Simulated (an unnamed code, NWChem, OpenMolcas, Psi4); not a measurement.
# C3H4F2: results and run times by method

C3H4F2 has 9 atoms, and is taken here with a charge of +1 and with spin multiplicity 2.

Neighbour distances: C–F 1.34 to 1.35 Å, C–C 1.32 to 1.48 Å, C–H 1.08 to 1.09 Å. Single points, computed with Psi4 1.11. Settings: 6-31G* (78 functions); unrestricted.

| Method | Energy (hartree) | Correlation energy (hartree) | Wall time | Hardware | Notes |
| --- | --- | --- | --- | --- | --- |
| PBE | −315.68422 | – | 19 s | 1 thread, Intel Xeon 6975P-C (Granite Rapids) |  |
| r²SCAN | −315.86821 | – | 42 s | 1 thread, Intel Xeon 6975P-C (Granite Rapids) |  |
| HF | −314.44768 | – | 5.1 s | 1 thread, Intel Xeon Platinum 8581C (Emerald Rapids) | also forces |
| B3LYP | −316.02116 | – | 23 s | 1 thread, Intel Xeon Platinum 8488C (Sapphire Rapids) |  |
| HSE06 | −315.71952 | – | 44 s | 1 thread, Intel Xeon 6975P-C (Granite Rapids) | also forces |
| ωB97M-V | −315.91459 | – | 2.2 min | 1 thread, AMD EPYC 9R45 (Zen 5) |  |
| B2PLYP | −315.72730 | – | 17 s | 1 thread, AMD EPYC 9R45 (Zen 5) | 5 frozen orbitals; density fitting for correlation |
| MP2 | −315.13305 | −0.68538 | 4.8 s | 1 thread, Intel Xeon Platinum 8581C (Emerald Rapids) | 5 frozen orbitals |
| MP3 | −315.15139 | −0.70371 | 6.3 s | 1 thread, AMD EPYC 9R45 (Zen 5) | 5 frozen orbitals |
| CCSD | −315.16777 | −0.72010 | 45 s | 1 thread, Intel Xeon Platinum 8581C (Emerald Rapids) | 5 frozen orbitals |

With matching settings and hardware, CCSD took about 9.3 times as long as MP2. No ratio to MP2 is drawn for MP3, since the runs differ in hardware. MP2 gives 95 % of the correlation energy of CCSD.

The geometry is the same as above. Single points, run with OpenMolcas 26.06. Settings: 6-31G* (78 functions). Each one ran with 1 thread of an Arm Neoverse V2.

| Method | Energy (hartree) | Notes |
| --- | --- | --- |
| PBE | −315.68422 | unrestricted |
| r²SCAN | −315.86820 | unrestricted |
| HF | −314.44768 | unrestricted |
| PBE0 | −315.69135 | unrestricted |
| CCSD(T) | −315.18794 | 5 frozen orbitals; restricted open-shell |

The geometry is the same as above. Single points, computed with NWChem 7.3.0. Settings: 6-31G* (78 functions); unrestricted.

| Method | Energy (hartree) | Correlation energy (hartree) | Notes |
| --- | --- | --- | --- |
| SVWN5 | −313.66436 | – |  |
| HF | −314.44768 | – |  |
| PBE0 | −315.69135 | – |  |
| MP2 | −315.13305 | −0.68538 | 5 frozen orbitals |

Another geometry was used too. Neighbour distances: C–F 1.28 to 1.29 Å, C–C 1.42 to 1.46 Å, C–H 1.10 to 1.11 Å. Single points, computed with the unnamed code. Settings: def2-SVP (90 functions); unrestricted. Hardware for each run: 1 thread of an Arm Neoverse V2.

| Method | Energy (hartree) | Correlation energy (hartree) | Notes |
| --- | --- | --- | --- |
| PBE | −315.46635 | – |  |
| HF | −314.21880 | – |  |
| ωB97M-V | −315.68860 | – |  |
| MP2 | −314.95335 | −0.73455 | 5 frozen orbitals |
| CCSD(T) | −315.01207 | −0.79327 | 5 frozen orbitals |

No ratio to PBE is drawn for ωB97M-V, MP2 or CCSD(T), because of different settings or searches for a lower state. MP2 gives 93 % of the correlation energy of CCSD(T).

The CCSD(T)/def2-SVP run was launched with `dft run molecule.yaml --threads 1 --pin off --max-ram 3480MiB --events-out events.jsonl --progress --plain --runs-dir runs`.

Each time is the wall time of a single run on a host shared with other jobs, which makes it rough. The unnamed code was a development build of December 2026. The results hold for the settings shown, and need not be converged.
